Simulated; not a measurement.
# Ba3ZnO4: results and run times by method

The system is a crystal of composition Ba3ZnO4. A run at the r²SCAN level (8 atoms, 6×6×6 k mesh) took 19 s, on 2 threads of an Arm Neoverse V1. Every run below took under a minute.

Cell: 8 atoms, space group I4/mmm, edges of 6.375 Å, angles of 130.2°, 130.2° and 73.1°, 18.44 Å³ per atom. Single points with forces, stress and bands on a path, computed with an electronic-structure code. Settings: a 6×6×6 k mesh; no spin polarisation. Hardware for each run: 2 threads of an Arm Neoverse V1.
- PBE (plane waves to 420 eV with PAW): 9.0 s; gap 1.79 eV, pressure 1.9 GPa, largest force 0.236 eV/Å
- r²SCAN (plane waves to 500 eV with PAW): 19 s; gap 2.28 eV, pressure 0.0 GPa, largest force 0.002 eV/Å

No ratio is drawn from the two times, since the runs differ in settings.

The r²SCAN run was launched with `dft run input.yaml --threads 2 --pin off --max-ram 3686MiB --backend cpu --events-out ev --progress --plain --runs-dir out`.

Times are wall-clock times, each measured once on a shared host, where other jobs can slow it. The program was a development build of December 2026, and later builds may differ in speed. Gaps are read on the k mesh, which can miss the band edges. Results belong to these settings; their convergence is not shown here.
